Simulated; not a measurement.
# How long does CCSD(T) take for C2H7NSSi?

C2H7NSSi (SMILES CN=C[SiH2]S) has 12 atoms, and is taken here as neutral and with spin multiplicity 1. A run at the CCSD(T)/def2-TZVPP level (275 basis functions) needed 2.1 min, on 4 threads of an Intel Xeon Platinum 8259CL (Cascade Lake). Every run below took under five minutes.

Neighbour distances include: Si–S 2.14 Å, Si–C 1.90 Å, C–N 1.27 to 1.44 Å, S–H 1.34 Å. Single points, computed with an electronic-structure code. Each run used 4 threads of an Intel Xeon Platinum 8259CL (Cascade Lake).

| Method | Basis | Energy (hartree) | Correlation energy (hartree) | HOMO–LUMO gap (eV) | Dipole (D) | Wall time | Notes |
| --- | --- | --- | --- | --- | --- | --- | --- |
| PBE-D4 | def2-TZVPP (275 functions) | −822.44199 | – | 3.19 | 0.17 | 3.4 s | also forces |
| r²SCAN-D4 | def2-TZVPP (275 functions) | −822.79745 | – | 3.63 | 0.22 | 5.5 s | also forces |
| B3LYP-D4 | def2-TZVPP (275 functions) | −822.99118 | – | 5.09 | 0.34 | 7.0 s | also forces |
| PBE0-D4 | def2-TZVPP (275 functions) | −822.51398 | – | 5.51 | – | 3.9 s |  |
| ωB97X-V | def2-TZVPP (275 functions) | −822.78247 | – | 10.05 | – | 9.5 s |  |
| B2PLYP | def2-TZVPP (275 functions) | −822.56254 | – | – | – | 8.0 s | 13 frozen orbitals |
| MP2 | def2-QZVPP (521 functions) | −821.71863 | −0.89775 | – | – | 33 s | 13 frozen orbitals |
| CCSD(T) | def2-TZVPP (275 functions) | −821.72835 | −0.93387 | – | – | 2.1 min | 13 frozen orbitals |

With matching settings and hardware, r²SCAN-D4/def2-TZVPP took about 1.6 times as long as PBE-D4/def2-TZVPP, and B3LYP-D4/def2-TZVPP about 2.1 times. No ratio to PBE-D4/def2-TZVPP is drawn for the other higher levels, since the runs differ in settings.

The CCSD(T)/def2-TZVPP run was launched with `dft run in.yaml --threads 4 --pin off --events-out ev --progress --plain --max-ram 10444MiB`.

Each time is the wall time of a single run on a host shared with other jobs, which makes it rough. The program was a development build of December 2026, and later builds may differ in speed. Unless noted, its times include a search for a lower state from other starts. The results hold for the settings shown, and need not be converged.
